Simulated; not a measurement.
# C4H7FSi: results and run times by method

C4H7FSi (SMILES C=C1CC1(F)[SiH3]) has 13 atoms, and is taken here as neutral and with spin multiplicity 1. A run at the CCSD(T)/def2-TZVPP level (295 basis functions) took 14 min, on 4 threads of an Arm Neoverse V2.

Neighbour distances include: Si–C 1.88 Å, C–F 1.38 Å, C–C 1.31 to 1.53 Å, Si–H 1.48 to 1.49 Å. Single points, computed with an electronic-structure code. Each run used 4 threads of an Arm Neoverse V2.

| Method | Basis | Energy (hartree) | Correlation energy (hartree) | HOMO–LUMO gap (eV) | Dipole (D) | Wall time | Notes |
| --- | --- | --- | --- | --- | --- | --- | --- |
| PBE-D4 | def2-TZVPP (295 functions) | −545.55000 | – | 4.94 | 1.46 | 3.0 s | also forces |
| r²SCAN-D4 | def2-TZVPP (295 functions) | −545.83476 | – | 5.37 | 1.53 | 6.0 s | also forces |
| B3LYP-D4 | def2-TZVPP (295 functions) | −546.04101 | – | 6.67 | 1.58 | 6.0 s | also forces |
| PBE0-D4 | def2-TZVPP (295 functions) | −545.59537 | – | 7.09 | – | 3.7 s |  |
| ωB97X-V | def2-TZVPP (295 functions) | −545.87407 | – | 11.61 | – | 9.5 s |  |
| B2PLYP | def2-TZVPP (295 functions) | −545.67482 | – | – | – | 7.0 s | 10 frozen orbitals |
| MP2 | def2-QZVPP (565 functions) | −545.05211 | −1.09137 | – | – | 35 s | 10 frozen orbitals |
| CCSD(T) | def2-TZVPP (295 functions) | −545.04905 | −1.10831 | – | – | 14 min | 10 frozen orbitals |

On like hardware and at like settings, r²SCAN-D4/def2-TZVPP took about 2.0 times as long as PBE-D4/def2-TZVPP, and B3LYP-D4/def2-TZVPP about 2.0 times. No ratio to PBE-D4/def2-TZVPP is drawn for the other higher levels, since the runs differ in settings.

The CCSD(T)/def2-TZVPP run was launched with `dft run in.yaml --threads 4 --pin off --events-out ev --progress --plain --max-ram 10444MiB`.

Times are wall-clock times, each measured once on a shared host, where other jobs can slow it. The program was a development build of December 2026, and later builds may differ in speed. Unless noted, its times include a search for a lower state from other starts. Results belong to these settings; their convergence is not shown here.
